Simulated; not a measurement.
# What PBE and r²SCAN cost for Cd3Zn3B4O12

The system is a periodic cell of composition Cd3Zn3B4O12. A run at the r²SCAN level (22 atoms, 3×3×3 k mesh) needed 61 s, on 1 thread of an Intel Xeon Platinum 8259CL (Cascade Lake).

Cell: 22 atoms, space group R3, edges of 6.494 Å, angles of 81.9°, 12.10 Å³ per atom. Single points with forces, stress, populations and field gradients, computed with an electronic-structure code. Settings: a 3×3×3 k mesh; no spin polarisation. Each one ran with 1 thread of an Intel Xeon Platinum 8259CL (Cascade Lake).

| Method | Basis | Gap (eV) | Pressure (GPa) | Largest force (eV/Å) | Wall time |
| --- | --- | --- | --- | --- | --- |
| PBE | PAW, 420 eV | 1.98 | −0.3 | 0.136 | 30 s |
| r²SCAN | PAW, 500 eV | 2.43 | −5.2 | 0.207 | 61 s |

No cost ratio is given, since the runs differ in settings.

The r²SCAN run was launched with `dft run input.yaml --threads 1 --pin off --max-ram 2560MiB --backend cpu --events-out ev --progress --plain --runs-dir out`.

Times are wall-clock times, each measured once on a shared host, where other jobs can slow it. The times of the program are those of a development build of December 2026. Gaps are read on the k mesh, which can miss the band edges. Results belong to these settings; their convergence is not shown here.
